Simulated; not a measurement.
# C3H5Ge at 2 levels of theory: results, times and hardware

C3H5Ge (SMILES [CH2+][C](C)=[Ge]) has 9 atoms, and is taken here with a charge of +1 and with spin multiplicity 1. A run at the r²SCAN-D4/def2-SVP level (99 basis functions) took 2.7 s, on 2 threads of an Intel Xeon at 2.5 GHz (Skylake/Cascade Lake).

Neighbour distances: Ge–C 1.96 Å, C–C 1.35 to 1.48 Å, C–H 1.08 to 1.10 Å. Single points, computed with an electronic-structure code. Each one ran with 2 threads of an Intel Xeon at 2.5 GHz (Skylake/Cascade Lake).
- r²SCAN-D4 (def2-SVP, 99 functions; no search from other starts): 2.7 s; energy −2193.57046 hartree, HOMO–LUMO gap 3.03 eV
- HF (STO-3G, 38 functions): 0.51 s; energy −2166.61369 hartree

No cost ratio is given, since the runs differ in settings.

The r²SCAN-D4/def2-SVP run was launched with `dft run input.yaml --threads 2 --pin off --max-ram 4350MiB --events-out events.jsonl --progress --plain --runs-dir runs`.

Each time is the wall time of a single run on a host shared with other jobs, which makes it rough. The program was a development build of December 2026, and later builds may differ in speed. Unless noted, its times include a search for a lower state from other starts. Results belong to these settings; their convergence is not shown here.
